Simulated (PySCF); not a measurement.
# The cost of calculations on C5H14BNSi

C5H14BNSi (SMILES [SiH3]NC1CBCCC1) has 22 atoms, and is taken here as neutral and with spin multiplicity 1. An NMR calculation at the PBE0/pcSseg-1 level (213 basis functions) finished in 56 s in PySCF, on 1 thread of an Intel Xeon Platinum 8259CL (Cascade Lake). Every run below took under a minute.

Neighbour distances include: Si–N 1.73 Å, C–N 1.45 Å, C–C 1.53 Å, B–C 1.56 Å. NMR calculations, computed with PySCF 2.14.0 (with in-house routines). Settings: pcSseg-1 (213 functions); density fitting. Each run used 1 thread of an Intel Xeon Platinum 8259CL (Cascade Lake).

| Method | Mean C shielding (ppm) | Mean H shielding (ppm) | HOMO–LUMO gap (eV) | Wall time | Notes |
| --- | --- | --- | --- | --- | --- |
| PBE0 | 145.8 | 28.75 | 5.83 | 56 s | also field gradients |
| mPW1PW91 | 145.2 | 28.83 | 5.88 | 45 s |  |

No cost ratio is given, since the runs differ in settings.

Each time is the wall time of a single run on a host shared with other jobs, which makes it rough. The results hold for the settings shown, and need not be converged.
